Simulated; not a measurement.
# BSiN2: results and run times by method

The system is a crystal of composition BSiN2. A run at the r²SCAN level (8 atoms, 12×12×2 k mesh) took 18 s, on 1 thread of an Arm Neoverse V1.

Cell: 8 atoms, space group P-3m1, edges of 2.692, 2.692 and 16.173 Å, angles of 90°, 90° and 120°, 12.69 Å³ per atom. Single points with forces and stress, run with an electronic-structure code. Settings: no spin polarisation. Hardware for each run: 1 thread of an Arm Neoverse V1.

| Method | Basis | k mesh | Gap (eV) | Pressure (GPa) | Largest force (eV/Å) | Wall time |
| --- | --- | --- | --- | --- | --- | --- |
| PBE | PAW, 420 eV | 6×6×1 | 0.67 | 0.0 | 0.010 | 1.7 s |
| r²SCAN | PAW, 500 eV | 12×12×2 | 0.97 | −3.1 | 0.627 | 18 s |

No cost ratio is given, since the runs differ in settings.

The r²SCAN run was launched with `dft run input.yaml --threads 1 --pin off --max-ram 2560MiB --backend cpu --events-out ev --progress --plain --runs-dir out`.

Times are wall-clock times, each measured once on a shared host, where other jobs can slow it. The times of the program are those of a development build of December 2026. Gaps are read on the k mesh, which can miss the band edges. Results belong to these settings; their convergence is not shown here.
